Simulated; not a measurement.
The cost of calculations on Si2NH5F

Si2NH5F has 9 atoms, and is taken here with a charge of +1 and with spin multiplicity 1. A run at the CCSD(T)/def2-SVP level (89 basis functions) needed 6.3 s, on 1 thread of an Arm Neoverse V1. Every run below took under a minute.

Neighbour distances include: Si–Si 2.36 Å, Si–F 1.59 Å, Si–N 1.66 Å, Si–H 1.48 to 1.49 Å. Single points, computed with an electronic-structure code. Settings: def2-SVP (89 functions). Each one ran with 1 thread of an Arm Neoverse V1.

Method   Energy (hartree)  Correlation energy (hartree)  Wall time  Notes
BLYP     −736.04235        –                             2.1 s
PBE      −735.61277        –                             2.0 s
r²SCAN   −735.95023        –                             4.2 s
HF       −734.17756        –                             0.86 s
B3LYP    −736.11931        –                             2.6 s
PBE0-D4  −735.67708        –                             2.5 s
ωB97M-V  −735.98064        –                             13 s
B2PLYP   −735.69312        –                             3.9 s      12 frozen orbitals
MP2      −734.71196        −0.53440                      1.1 s      12 frozen orbitals
RPA@PBE  −735.02136        −0.88959                      3.9 s      12 frozen orbitals
CCSD(T)  −734.76804        −0.59047                      6.3 s      12 frozen orbitals

On like hardware and at like settings, B2PLYP took about 2.0 times as long as PBE, MP2 about 0.56 times and RPA@PBE about 2.0 times. A ratio under one can come from fewer iterations or a quieter host. No ratio to PBE is drawn for r²SCAN, ωB97M-V or CCSD(T), because of different settings or possibly different loads on the hosts. MP2 gives 91 % of the correlation energy of CCSD(T).

The CCSD(T) run was launched with:
    dft run molecule.yaml --threads 1 --pin off --max-ram 3480MiB --events-out events.jsonl --progress --plain --runs-dir runs

Each time is the wall time of a single run on a host shared with other jobs, which makes it rough. The times of the program are those of a development build of December 2026. Unless noted, its times include a search for a lower state from other starts. The results hold for the settings shown, and need not be converged.
